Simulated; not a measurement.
# What PBE and PBE0 cost for Ti2H6O7

Ti2H6O7 has 15 atoms, and is taken here with a charge of +1 and with spin multiplicity 2. A run at the PBE0-D4/def2-TZVP level (343 basis functions) finished in 41 s, on 4 threads of an Arm Neoverse V1. Every run below took under a minute.

Neighbour distances include: Ti–Ti 3.44 Å, Ti–O 1.75 to 2.14 Å, O–O 1.45 Å, Ti–H 1.71 Å. Single points, run with an electronic-structure code. Settings: def2-TZVP (343 functions); unrestricted; no search from other starts. Hardware for each run: 4 threads of an Arm Neoverse V1.

| Method | Energy (hartree) | Wall time | Notes |
| --- | --- | --- | --- |
| PBE-D4 | −2228.40274 | 16 s | started from an earlier run |
| revPBE-D4 | −2229.03644 | 15 s | started from an earlier run |
| PBE0-D4 | −2228.35419 | 41 s |  |

No ratio to PBE-D4 is drawn for PBE0-D4, since the runs differ in settings.

The PBE0-D4 run was launched with `dft run in.yaml --threads 4 --pin off --events-out ev --progress --plain --max-ram 4787MiB`.

Each time is the wall time of a single run on a host shared with other jobs, which makes it rough. The program was a development build of December 2026, and later builds may differ in speed. The results hold for the settings shown, and need not be converged.
